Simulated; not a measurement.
# How long does HSE06 take for KH?

The system is a crystal of composition KH. A run at the HSE06 level (2 atoms, 6×6×6 k mesh) took 1.8 min, on 1 thread of an Intel Xeon 6975P-C (Granite Rapids). Every run below took under five minutes.

Cell: 2 atoms, space group Fm-3m, edges of 4.028 Å, angles of 120°, 120° and 90°, 23.11 Å³ per atom. Single points, computed with an electronic-structure code. Settings: plane waves to 420 eV with PAW; no spin polarisation. Hardware for each run: 1 thread of an Intel Xeon 6975P-C (Granite Rapids).
- LDA (8×8×8 mesh; also forces, stress, bands on a path, DOS, Bader charges and populations): 6.0 s; gap 3.07 eV, pressure −1.7 GPa
- PBE (8×8×8 mesh; started from an earlier run; also analysis of states): 0.91 s; gap 3.43 eV
- HSE06 (6×6×6 mesh; also forces, stress, bands on a path, DOS, populations and fields on a grid): 1.8 min; gap 4.49 eV, pressure −0.2 GPa

No ratio to PBE is drawn for HSE06, since the runs differ in settings.

The HSE06 run was launched with `dft run input.yaml --threads 1 --pin off --max-ram 3072MiB --backend cpu --events-out ev --progress --plain --runs-dir out`.

Each time is the wall time of a single run on a shared host, where other jobs can slow it. The program was a development build of December 2026, and later builds may differ in speed. Gaps are read on the k mesh, which can miss the band edges. The results hold for the settings shown, and need not be converged.
